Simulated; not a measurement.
# C2H10InN3 at 8 levels of theory: results, times and hardware

C2H10InN3 has 16 atoms, and is taken here with a charge of +1 and with spin multiplicity 2. A run at the CCSD(T)/def2-TZVPP level (345 basis functions) needed 2.3 min, on one NVIDIA H100 GPU and 2 threads of an AMD EPYC 7R13 (Zen 3). Every run below took under five minutes.

Neighbour distances: In–N 2.01 to 2.03 Å, C–N 1.44 Å, N–H 1.01 Å, C–H 1.09 to 1.10 Å. Single points, computed with an electronic-structure code. Settings: unrestricted; core potential. Each one ran with one NVIDIA H100 GPU and 2 threads of an AMD EPYC 7R13 (Zen 3).

| Method | Basis | Energy (hartree) | Correlation energy (hartree) | Wall time | Notes |
| --- | --- | --- | --- | --- | --- |
| PBE-D4 | def2-TZVPP (345 functions) | −436.15693 | – | 8.0 s |  |
| r²SCAN-D4 | def2-TZVPP (345 functions) | −436.38823 | – | 14 s |  |
| B3LYP-D4 | def2-TZVPP (345 functions) | −436.54348 | – | 11 s |  |
| PBE0-D4 | def2-TZVPP (345 functions) | −436.16858 | – | 9.5 s |  |
| ωB97M-V | def2-TZVPP (345 functions) | −436.27797 | – | 12 s |  |
| B2PLYP | def2-TZVPP (345 functions) | −436.02697 | – | 11 s | 9 frozen orbitals |
| MP2 | def2-QZVPP (667 functions) | −435.48298 | −1.49341 | 20 s | 9 frozen orbitals |
| CCSD(T) | def2-TZVPP (345 functions) | −435.30913 | −1.33329 | 2.3 min | 9 frozen orbitals |

No ratio to PBE-D4/def2-TZVPP is drawn for the higher levels, because of different settings or searches for a lower state.

The CCSD(T)/def2-TZVPP run was launched with `dft run in.yaml --threads 2 --pin off --events-out ev --progress --plain --max-ram 32768MiB --backend cuda --devices 0, --max-vram 18GiB`.

Times are wall-clock times, each measured once on a shared host, where other jobs can slow it. Other jobs may have used the GPU too. The times of the program are those of a development build of December 2026. Unless noted, its times include a search for a lower state from other starts. Results belong to these settings; their convergence is not shown here.
